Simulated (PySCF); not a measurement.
# Timings for C3H11AlN: PBE, CCSD(T) and more

C3H11AlN has 16 atoms, and is taken here as neutral and with spin multiplicity 2. A run at the CCSD(T)/def2-SVP level (129 basis functions) needed 5.8 min in PySCF, on 8 threads of an Arm Neoverse V1. Every run below took under ten minutes.

Neighbour distances: Al–C 1.94 to 1.96 Å, N–H 1.02 Å, C–H 1.09 to 1.25 Å. No bond of normal length joins C3H9Al and NH2, which come within 1.38 Å. The geometry comes from a search for a transition state. Single points, computed with PySCF 2.14.0. Settings: unrestricted; density fitting. Each run used 8 threads of an Arm Neoverse V1.

| Method | Basis | Energy (hartree) | Correlation energy (hartree) | Dipole (D) | Wall time | Notes |
| --- | --- | --- | --- | --- | --- | --- |
| PBE-D4 | def2-TZVPP (320 functions) | −417.75686 | – | 1.42 | 29 s |  |
| SVWN5 | def2-TZVPP (320 functions) | −415.45896 | – | 1.52 | 23 s |  |
| r²SCAN-D4 | def2-TZVPP (320 functions) | −417.99945 | – | 1.42 | 79 s |  |
| B3LYP-D4 | def2-TZVPP (320 functions) | −418.18286 | – | 1.46 | 32 s |  |
| PBE0-D4 | def2-TZVPP (320 functions) | −417.80254 | – | 1.44 | 8.8 min |  |
| ωB97M-V | def2-TZVPP (320 functions) | −417.99676 | – | 1.45 | 2.1 min |  |
| PBE-QIDH | def2-TZVPP (320 functions) | −417.67636 | – | – | 5.8 min | 9 frozen orbitals |
| MP2 | def2-TZVPP (320 functions) | −417.20856 | −0.83380 | – | 2.7 min | 9 frozen orbitals |
| CCSD(T) | def2-SVP (129 functions) | −416.85805 | −0.76933 | – | 5.8 min | 9 frozen orbitals |

At the same numerical settings on the same kind of machine, ωB97M-V/def2-TZVPP took about 4.3 times as long as PBE-D4/def2-TZVPP, PBE-QIDH/def2-TZVPP about 12 times and MP2/def2-TZVPP about 5.6 times. No ratio to PBE-D4/def2-TZVPP is drawn for CCSD(T)/def2-SVP, since the runs differ in settings.

The CCSD(T)/def2-SVP run was launched with `python input.py`.

Times are wall-clock times, each measured once on a host shared with other jobs, which makes it rough. The results hold for the settings shown, and need not be converged.
